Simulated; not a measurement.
# GeI2: results and run times by method

GeI2 has 3 atoms, and is taken here with a charge of −1 and with spin multiplicity 2. A run at the CCSD(T)/def2-SVPD level (108 basis functions) needed 27 s, on 4 threads of an Arm Neoverse V1, building on an earlier run. Every run below took under a minute.

Neighbour distances: Ge–I 2.52 Å. No bond of normal length joins GeI and I, which come within 3.68 Å. Single points, computed with an electronic-structure code. Settings: unrestricted; no search from other starts; core potential; started from an earlier run. Each run used 4 threads of an Arm Neoverse V1.

| Method | Basis | Energy (hartree) | Correlation energy (hartree) | Wall time | Notes |
| --- | --- | --- | --- | --- | --- |
| BLYP-D4 | def2-TZVPD (172 functions) | −2672.49086 | – | 8.5 s |  |
| PBE-D4 | def2-TZVPD (172 functions) | −2672.19493 | – | 4.8 s | also forces |
| r²SCAN-D4 | def2-TZVPD (172 functions) | −2672.74773 | – | 13 s |  |
| CAM-B3LYP-D4 | def2-TZVPD (172 functions) | −2672.65092 | – | 24 s |  |
| PBE0-D4 | def2-TZVPD (172 functions) | −2672.29042 | – | 15 s |  |
| CCSD(T) | def2-SVPD (108 functions) | −2668.99627 | −0.48749 | 27 s | 17 frozen orbitals |

No ratio to PBE-D4/def2-TZVPD is drawn for the higher levels, since the runs differ in settings.

The CCSD(T)/def2-SVPD run was launched with `dft run in.yaml --threads 4 --pin off --events-out ev --progress --plain --max-ram 3916MiB`.

Each time is the wall time of a single run on a shared host, where other jobs can slow it. The program was a development build of December 2026, and later builds may differ in speed. Results belong to these settings; their convergence is not shown here.
